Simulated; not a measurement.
CH2O2Se: results and run times by method

CH2O2Se has 6 atoms, and is taken here with a charge of +1 and with spin multiplicity 2. A run at the CCSD/aug-cc-pVDZ level (123 basis functions) finished in 3.4 min, on 2 threads of an Arm Neoverse V1. Every run below took under five minutes.

Neighbour distances: C–Se 1.80 Å, C–O 1.31 Å, O–H 0.97 Å. Single point, run with an electronic-structure code. Settings: aug-cc-pVDZ (123 functions); restricted open-shell. CCSD (12 frozen orbitals) took 3.4 min on 2 threads of an Arm Neoverse V1. Result: energy −2588.96388 hartree, correlation energy −0.66104 hartree.

Another geometry was used too. Neighbour distances: C–Se 1.65 Å, C–O 1.21 Å, O–H 0.89 Å. The geometry need not be a minimum. Single point with forces, computed with an electronic-structure code. Settings: def2-SVPD (123 functions); unrestricted. RPBE-D3(BJ) took 15 s on 2 threads of an Arm Neoverse V1. Result: energy −2590.37956 hartree.

The CCSD/aug-cc-pVDZ run was launched with:
    dft run in.yaml --threads 2 --pin off --events-out ev --progress --plain --max-ram 4352MiB

Each time is the wall time of a single run on a shared host, where other jobs can slow it. The times of the program are those of a development build of December 2026. Unless noted, its times include a search for a lower state from other starts. The results hold for the settings shown, and need not be converged.
